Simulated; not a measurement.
# B3N4: results and run times by method

B3N4 has 7 atoms, and is taken here with a charge of +1 and with spin multiplicity 3, which need not be its ground state. A run at the PBE0-D4/def2-TZVP level (217 basis functions) finished in 3.3 s, on 4 threads of an AMD EPYC 7B13 (Zen 3).

Neighbour distances: N–N 1.39 Å, B–N 1.34 to 1.37 Å, B–B 1.93 to 2.02 Å. Single points, computed with an electronic-structure code. Settings: def2-TZVP (217 functions); unrestricted; no search from other starts. Each run used 4 threads of an AMD EPYC 7B13 (Zen 3).

| Method | Energy (hartree) | Wall time | Notes |
| --- | --- | --- | --- |
| PBE-D4 | −292.95718 | 2.2 s | started from an earlier run |
| r²SCAN-D4 | −293.14531 | 4.4 s | started from an earlier run |
| PBE0-D4 | −292.94808 | 3.3 s |  |

No ratio to PBE-D4 is drawn for r²SCAN-D4 or PBE0-D4, because of different settings or a start from an earlier run.

The PBE0-D4 run was launched with `dft run in.yaml --threads 4 --pin off --events-out ev --progress --plain --max-ram 4787MiB`.

Times are wall-clock times, each measured once on a shared host, where other jobs can slow it. The times of the program are those of a development build of December 2026. Results belong to these settings; their convergence is not shown here.
